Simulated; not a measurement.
# Timings for C2H2BCl2F3O: ωB97X-V and B3LYP5

C2H2BCl2F3O (SMILES FC(F)(F)COB(Cl)Cl) has 11 atoms, and is taken here as neutral and with spin multiplicity 3, which need not be its ground state. A run at the B3LYP5/x2c-TZVPPall level (329 basis functions) took 17 s, on one NVIDIA H100 GPU and 4 threads of an AMD EPYC 7R13 (Zen 3).

Neighbour distances include: B–Cl 1.74 to 1.76 Å, C–F 1.33 to 1.34 Å, C–O 1.40 Å, B–O 1.34 Å. Single points, computed with an electronic-structure code.
- B3LYP5 (x2c-TZVPPall, 329 functions; unrestricted; also forces): 17 s on one NVIDIA H100 GPU and 4 threads of an AMD EPYC 7R13 (Zen 3); energy −1400.44323 hartree, dipole 1.63 D
- ωB97X-V (6-31++G**, 182 functions; restricted open-shell): 2.0 min on 4 threads of an AMD EPYC 7R13 (Zen 3); energy −1396.99430 hartree

No cost ratio is given, since the runs differ in hardware and settings.

The B3LYP5/x2c-TZVPPall run was launched with `dft run in.yaml --threads 4 --pin off --events-out ev --progress --plain --max-ram 66560MiB --backend cuda --devices 0, --max-vram 37GiB`.

Times are wall-clock times, each measured once on a shared host, where other jobs can slow it. Other jobs may have used the GPU too. The program was a development build of December 2026, and later builds may differ in speed. Unless noted, its times include a search for a lower state from other starts. The results hold for the settings shown, and need not be converged.
